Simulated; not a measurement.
# CH2KLiSSe: results and run times by method

CH2KLiSSe has 7 atoms, and is taken here as neutral and with spin multiplicity 1. A run at the r²SCAN-D4/def2-SVP level (107 basis functions) took 3.3 s, on 2 threads of an Arm Neoverse V1. Every run below took under ten seconds.

Neighbour distances include: K–Se 2.93 Å, C–Se 2.01 Å, Li–Se 2.47 Å, C–S 1.78 Å. Single points, computed with an electronic-structure code. Each one ran with 2 threads of an Arm Neoverse V1.
- r²SCAN-D4 (def2-SVP, 107 functions; no search from other starts): 3.3 s; energy −3445.96788 hartree
- HF (STO-3G, 52 functions): 0.34 s; energy −3405.85997 hartree

No cost ratio is given, since the runs differ in settings.

The r²SCAN-D4/def2-SVP run was launched with `dft run input.yaml --threads 2 --pin off --max-ram 4350MiB --events-out events.jsonl --progress --plain --runs-dir runs`.

Each time is the wall time of a single run on a host shared with other jobs, which makes it rough. The program was a development build of December 2026, and later builds may differ in speed. Unless noted, its times include a search for a lower state from other starts. The results hold for the settings shown, and need not be converged.
